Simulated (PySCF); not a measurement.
# C5H7F: results and run times by method

C5H7F (SMILES CC=CC=CF) has 13 atoms, and is taken here as neutral and with spin multiplicity 1. An NMR calculation at the B3LYP/pcSseg-1 level (137 basis functions) took 10 s in PySCF, on 1 thread of an Arm Neoverse V2. Every run below took under a minute.

Neighbour distances: C–F 1.33 Å, C–C 1.34 to 1.49 Å, C–H 1.09 to 1.10 Å. NMR calculations, computed with PySCF 2.14.0 (with in-house routines). Settings: pcSseg-1 (137 functions); density fitting. Each one ran with 1 thread of an Arm Neoverse V2.
- B97-D: 15 s; mean C shielding 69.6 ppm, mean H shielding 27.15 ppm, HOMO–LUMO gap 3.90 eV
- PBE: 15 s; mean C shielding 67.2 ppm, mean H shielding 26.91 ppm, HOMO–LUMO gap 3.87 eV
- B3LYP: 10 s; mean C shielding 64.7 ppm, mean H shielding 27.11 ppm, HOMO–LUMO gap 5.41 eV
- BHandHLYP: 8.4 s; mean C shielding 69.0 ppm, mean H shielding 27.14 ppm, HOMO–LUMO gap 7.78 eV
- PBE0: 8.7 s; mean C shielding 70.5 ppm, mean H shielding 26.95 ppm, HOMO–LUMO gap 5.81 eV

At the same numerical settings on the same kind of machine, PBE0 took about 0.59 times as long as PBE. A ratio under one can come from fewer iterations or a quieter host.

Times are wall-clock times, each measured once on a host shared with other jobs, which makes it rough. Results belong to these settings; their convergence is not shown here.
